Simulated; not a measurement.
# What PBE and PBE0 cost for Al16N16H36

Al16N16H36 has 68 atoms, and is taken here with a charge of −1 and with spin multiplicity 2. A run at the PBE0-D4/def2-SVP level (692 basis functions) took 19 s, on one NVIDIA H100 GPU and 4 threads of an AMD EPYC 7R13 (Zen 3). Every run below took under a minute.

Neighbour distances: Al–N 1.90 to 2.00 Å, Al–H 1.59 to 1.60 Å, N–H 1.02 to 1.03 Å. Single points, computed with an electronic-structure code. Settings: def2-SVP (692 functions); unrestricted; no search from other starts; density fitting. Hardware for each run: one NVIDIA H100 GPU and 4 threads of an AMD EPYC 7R13 (Zen 3).
- PBE-D4 (started from an earlier run): 12 s; energy −4773.25723 hartree
- PBE0-D4: 19 s; energy −4773.74104 hartree

No ratio is drawn from the two times, since the runs differ in settings. The highest filled level lies above zero in at least one run, where the extra charge is then held only by the finite basis.

The PBE0-D4 run was launched with `dft run in.yaml --threads 4 --pin off --events-out ev --progress --plain --max-ram 66560MiB --backend cuda --devices 0, --max-vram 37GiB`.

Each time is the wall time of a single run on a shared host, where other jobs can slow it. Other jobs may have used the GPU too. The times of the program are those of a development build of December 2026. Results belong to these settings; their convergence is not shown here.
